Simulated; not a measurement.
What PBE and r²SCAN cost for EuCl2

The system is a crystal of composition EuCl2. A run at the r²SCAN level (12 atoms, 4×6×3 k mesh) finished in 1.7 min, on 4 threads of an Intel Xeon at 2.7 GHz. Every run below took under five minutes.

Cell: 12 atoms, space group Pnma, edges of 7.497, 4.515 and 8.977 Å, angles of 90°, 25.32 Å³ per atom. Single points with forces, stress and populations, computed with an electronic-structure code. Settings: spin-polarised.

Method  Basis        k mesh  Gap (eV)  Pressure (GPa)  Largest force (eV/Å)  Net moment (μB)  Wall time  Hardware                          Notes
PBE     PAW, 420 eV  2×4×2   1.02      0.8             0.015                 28.00            2.0 min    1 thread, Arm Neoverse V1
r²SCAN  PAW, 500 eV  4×6×3   1.39      −0.1            0.024                 28.00            1.7 min    4 threads, Intel Xeon at 2.7 GHz  also field gradients

No cost ratio is given, since the runs differ in hardware and settings.

The r²SCAN run was launched with:
    dft run input.yaml --threads 4 --pin off --max-ram 10240MiB --backend cpu --events-out ev --progress --plain --runs-dir out

Times are wall-clock times, each measured once on a host shared with other jobs, which makes it rough. The program was a development build of December 2026, and later builds may differ in speed. With spin, its times can include a search for a lower state. Gaps are read on the k mesh, which can miss the band edges. The results hold for the settings shown, and need not be converged.
